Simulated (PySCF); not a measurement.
Timings for C6H4F3P: B97-D, PBE0 and more

C6H4F3P (SMILES FC(F)(F)c1ccccp1) has 14 atoms, and is taken here as neutral and with spin multiplicity 1. An NMR calculation at the PBE0/pcSseg-1 level (197 basis functions) took 24 s in PySCF, on 1 thread of an Arm Neoverse V2. Every run below took under five minutes.

Neighbour distances: C–P 1.74 Å, C–F 1.34 to 1.35 Å, C–C 1.38 to 1.50 Å, C–H 1.08 Å. NMR calculations with field gradients, computed with PySCF 2.14.0 (with in-house routines). Settings: density fitting. Each one ran with 1 thread of an Arm Neoverse V2.

Method  Basis                     Mean C shielding (ppm)  Mean H shielding (ppm)  HOMO–LUMO gap (eV)  Wall time  Notes
B97-D   IGLO-II (257 functions)   43.3                    24.06                   3.94                87 s       also a triplet excitation
PBE0    pcSseg-1 (197 functions)  39.3                    23.17                   5.63                24 s
X3LYP   IGLO-II (257 functions)   36.3                    23.92                   5.40                33 s

No ratio to B97-D/IGLO-II is drawn for PBE0/pcSseg-1 or X3LYP/IGLO-II, since the runs differ in settings.

Times are wall-clock times, each measured once on a shared host, where other jobs can slow it. Results belong to these settings; their convergence is not shown here.
